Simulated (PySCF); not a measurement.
Timings for C7H10GaNS: PBE0 and B3LYP

C7H10GaNS (SMILES CC(=S)c1cc[n+]([GaH3-])cc1) has 20 atoms, and is taken here as neutral and with spin multiplicity 1. An NMR calculation at the B3LYP/pcSseg-1 level (251 basis functions) took 64 s in PySCF, on 1 thread of an Arm Neoverse V2.

Neighbour distances include: Ga–N 2.13 Å, C–S 1.63 Å, C–N 1.33 to 1.34 Å, C–C 1.38 to 1.50 Å. NMR calculations, run with PySCF 2.14.0 (with in-house routines). Settings: pcSseg-1 (251 functions); density fitting. Each one ran with 1 thread of an Arm Neoverse V2.

Method  Mean C shielding (ppm)  Mean H shielding (ppm)  HOMO–LUMO gap (eV)  Wall time  Notes
B3LYP   35.5                    25.58                   3.16                64 s
PBE0    39.5                    25.36                   3.63                67 s       continuum solvent, tetrahydrofuran

No ratio is drawn from the two times, since the runs differ in settings.

Each time is the wall time of a single run on a host shared with other jobs, which makes it rough. Results belong to these settings; their convergence is not shown here.
